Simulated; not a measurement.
# NbCd15Si16P32: results and run times by method

The system is a supercell of composition NbCd15Si16P32 with a charge of +1 per cell. A run at the HSE06 level (64 atoms, 1×1×1 shifted k mesh) needed 37 s, on one NVIDIA GB300 GPU and 8 threads of an Arm Neoverse V2.

Cell: 64 atoms, edges of 11.289, 11.289 and 10.501 Å, angles of 90°, 20.91 Å³ per atom. Single point with forces, populations and analysis of states, computed with an electronic-structure code. Settings: plane waves to 420 eV with PAW; a 1×1×1 shifted k mesh; no spin polarisation; symmetry off. HSE06 took 37 s on one NVIDIA GB300 GPU and 8 threads of an Arm Neoverse V2. Result: gap 0.96 eV, largest force 0.383 eV/Å.

Starting cell: 64 atoms, edges of 11.289, 11.289 and 10.501 Å, angles of 90°, 20.91 Å³ per atom. Its atoms' positions may differ from those above. Relaxation of the atoms, computed with an electronic-structure code. Further output: populations. Settings: plane waves to 420 eV with PAW; a 1×1×1 shifted k mesh; no spin polarisation; symmetry off. PBEsol took 6.3 s on one NVIDIA GB300 GPU and 8 threads of an Arm Neoverse V2. Result: gap 0.04 eV.

The HSE06 run was launched with `dft run in.yaml --threads 8 --pin off --max-ram 118750MiB --runs-dir r --events-out ev --progress --plain --backend cuda --devices 0,`.

Each time is the wall time of a single run on a shared host, where other jobs can slow it. Other jobs may have used the GPU too. The times of the program are those of a development build of December 2026. Gaps lie between the cell's highest filled and lowest empty level on the k mesh. Results belong to these settings; their convergence is not shown here.
